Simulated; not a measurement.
# What BLYP and CCSD(T) cost for CH5BSSi

CH5BSSi has 9 atoms, and is taken here as neutral and with spin multiplicity 1. A run at the CCSD(T)/def2-TZVPP level (216 basis functions) needed 61 s, on 2 threads of an Arm Neoverse V2. Every run below took under five minutes.

Neighbour distances include: C–S 1.80 Å, B–S 1.98 Å, Si–C 1.87 Å, B–Si 1.94 Å. Single points, run with an electronic-structure code. Each one ran with 2 threads of an Arm Neoverse V2.

| Method | Basis | Energy (hartree) | Correlation energy (hartree) | HOMO–LUMO gap (eV) | Dipole (D) | Wall time | Notes |
| --- | --- | --- | --- | --- | --- | --- | --- |
| BLYP-D4 | def2-TZVPP (216 functions) | −753.59457 | – | 4.35 | – | 2.5 s |  |
| revPBE-D4 | def2-TZVPP (216 functions) | −753.50377 | – | 4.39 | – | 2.4 s |  |
| B97M-V | def2-TZVPP (216 functions) | −753.46922 | – | 4.81 | – | 11 s |  |
| r²SCAN-D4 | def2-TZVPP (216 functions) | −753.53461 | – | 4.86 | 1.97 | 6.0 s | also forces |
| HSE06-D4 | def2-TZVPP (216 functions) | −753.27105 | – | 5.58 | – | 3.7 s |  |
| PBE0-D4 | def2-TZVPP (216 functions) | −753.28999 | – | 6.35 | – | 3.4 s |  |
| r²SCAN0-D4 | def2-TZVPP (216 functions) | −753.52157 | – | 6.67 | – | 6.0 s |  |
| PBE-QIDH | def2-TZVPP (216 functions) | −753.09937 | – | – | – | 6.5 s | 12 frozen orbitals |
| MP2 | def2-QZVPP (404 functions) | −752.53396 | −0.62354 | – | – | 21 s | 12 frozen orbitals |
| RPA@PBE | def2-TZVPP (216 functions) | −752.85074 | −1.01198 | – | – | 5.5 s | 12 frozen orbitals |
| CCSD(T) | def2-TZVPP (216 functions) | −752.54464 | −0.65715 | – | – | 61 s | 12 frozen orbitals |

With matching settings and hardware, PBE-QIDH/def2-TZVPP took about 2.6 times as long as BLYP-D4/def2-TZVPP, RPA@PBE/def2-TZVPP about 2.2 times and CCSD(T)/def2-TZVPP about 25 times. No ratio to BLYP-D4/def2-TZVPP is drawn for r²SCAN-D4/def2-TZVPP or MP2/def2-QZVPP, since the runs differ in settings.

The CCSD(T)/def2-TZVPP run was launched with `dft run in.yaml --threads 2 --pin off --events-out ev --progress --plain --max-ram 4352MiB`.

Times are wall-clock times, each measured once on a shared host, where other jobs can slow it. The times of the program are those of a development build of December 2026. Unless noted, its times include a search for a lower state from other starts. The results hold for the settings shown, and need not be converged.
